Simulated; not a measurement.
# The cost of calculations on NaBS

NaBS (SMILES B#[S][Na]) has 3 atoms, and is taken here as neutral and with spin multiplicity 3, which need not be its ground state. A run at the CCSD(T)/def2-TZVPP level (105 basis functions) needed 21 s, on 1 thread of an Arm Neoverse V1. Every run below took under a minute.

Neighbour distances: Na–S 2.87 Å, B–S 1.65 Å. Single points, run with an electronic-structure code. Settings: unrestricted. Each run used 1 thread of an Arm Neoverse V1.

| Method | Basis | Energy (hartree) | Correlation energy (hartree) | Dipole (D) | Wall time | Notes |
| --- | --- | --- | --- | --- | --- | --- |
| PBE0 | def2-TZVPD (118 functions) | −584.99160 | – | 1.70 | 22 s | also forces |
| CCSD(T) | def2-TZVPP (105 functions) | −584.46835 | −0.44098 | – | 21 s | 7 frozen orbitals |

No ratio is drawn from the two times, since the runs differ in settings.

The CCSD(T)/def2-TZVPP run was launched with `dft run input.yaml --threads 1 --pin off --max-ram 2610MiB --events-out events.jsonl --progress --plain --runs-dir runs`.

Each time is the wall time of a single run on a shared host, where other jobs can slow it. The times of the program are those of a development build of December 2026. Unless noted, its times include a search for a lower state from other starts. Results belong to these settings; their convergence is not shown here.
